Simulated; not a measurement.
The cost of calculations on HfH3Se3Cl

HfH3Se3Cl (SMILES [Cl][Hf]([SeH])([SeH])[SeH]) has 8 atoms, and is taken here as neutral and with spin multiplicity 1. A run at the CCSD(T)/def2-SVP level (161 basis functions) needed 83 s, on 4 threads of an Arm Neoverse V1.

Neighbour distances: Hf–Se 2.55 to 2.56 Å, Hf–Cl 2.32 Å, Se–H 1.47 to 1.48 Å. Single points, computed with an electronic-structure code. Settings: core potential. Each one ran with 4 threads of an Arm Neoverse V1.

Method      Basis                       Energy (hartree)  Correlation energy (hartree)  HOMO–LUMO gap (eV)  Dipole (D)  Wall time  Notes
BLYP-D4     def2-TZVPP (284 functions)  −7715.03158       –                             3.37                –           5.5 s
revPBE-D4   def2-TZVPP (284 functions)  −7714.32191       –                             3.43                –           5.5 s
B97M-V      def2-TZVPP (284 functions)  −7713.51093       –                             3.91                –           24 s
r²SCAN-D4   def2-TZVPP (284 functions)  −7714.90245       –                             3.85                0.92        14 s       also forces
HF          def2-TZVP (239 functions)   −7708.47292       –                             –                   –           15 s
HSE06-D4    def2-TZVPP (284 functions)  −7713.92807       –                             4.52                –           13 s
PBE0-D4     def2-TZVPP (284 functions)  −7713.92800       –                             5.28                –           13 s
r²SCAN0-D4  def2-TZVPP (284 functions)  −7714.83207       –                             5.58                –           19 s
PBE-QIDH    def2-TZVPP (284 functions)  −7712.80883       –                             –                   –           19 s       32 frozen orbitals
MP2         def2-TZVPP (284 functions)  −7709.85213       −1.33929                      –                   –           11 s       32 frozen orbitals
RPA@PBE     def2-TZVPP (284 functions)  −7710.45149       −2.03440                      –                   –           14 s       32 frozen orbitals
CCSD(T)     def2-SVP (161 functions)    −7708.56632       −1.12475                      –                   –           83 s       32 frozen orbitals

With matching settings and hardware, PBE-QIDH/def2-TZVPP took about 3.5 times as long as BLYP-D4/def2-TZVPP, MP2/def2-TZVPP about 2.0 times and RPA@PBE/def2-TZVPP about 2.5 times. No ratio to BLYP-D4/def2-TZVPP is drawn for r²SCAN-D4/def2-TZVPP or CCSD(T)/def2-SVP, since the runs differ in settings.

The CCSD(T)/def2-SVP run was launched with:
    dft run in.yaml --threads 4 --pin off --events-out ev --progress --plain --max-ram 11315MiB

Times are wall-clock times, each measured once on a host shared with other jobs, which makes it rough. The times of the program are those of a development build of December 2026. Unless noted, its times include a search for a lower state from other starts. The results hold for the settings shown, and need not be converged.
